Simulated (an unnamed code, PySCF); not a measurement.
# CH4O2S2 at 3 levels of theory: results, times and hardware

CH4O2S2 (SMILES OC(O)(S)S) has 9 atoms, and is taken here as neutral and with spin multiplicity 1.

Neighbour distances at the start: C–S 1.86 Å, C–O 1.40 Å, S–H 1.36 Å, O–H 0.98 Å. Geometry optimisations, run with the unnamed code. Settings: def2-SVPD (152 functions). Each run used 1 thread of an Arm Neoverse V2.
- PBE-D4: 35 s; energy −986.43479 hartree, dipole 0.93 D
- BHLYP-D4: 81 s; energy −986.86696 hartree, dipole 0.91 D

No ratio is drawn from the two times, because of possibly different numbers of steps.

Another geometry was used too. Neighbour distances: C–S 1.83 Å, C–O 1.39 Å, S–H 1.34 Å, O–H 0.97 Å. Single point, computed with PySCF 2.14.0. Settings: ANO-RCC-VDZP (98 functions); sfX2C; CCSD(T) (13 frozen orbitals). Result: energy −988.21817 hartree, correlation energy −0.87069 hartree.

The CCSD(T)/ANO-RCC-VDZP run was launched with `OMP_NUM_THREADS=1 python run.py`.

Times are wall-clock times, each measured once on a shared host, where other jobs can slow it. The unnamed code was a development build of December 2026, and later builds may differ in speed. Unless noted, its times include a search for a lower state from other starts. Results belong to these settings; their convergence is not shown here.
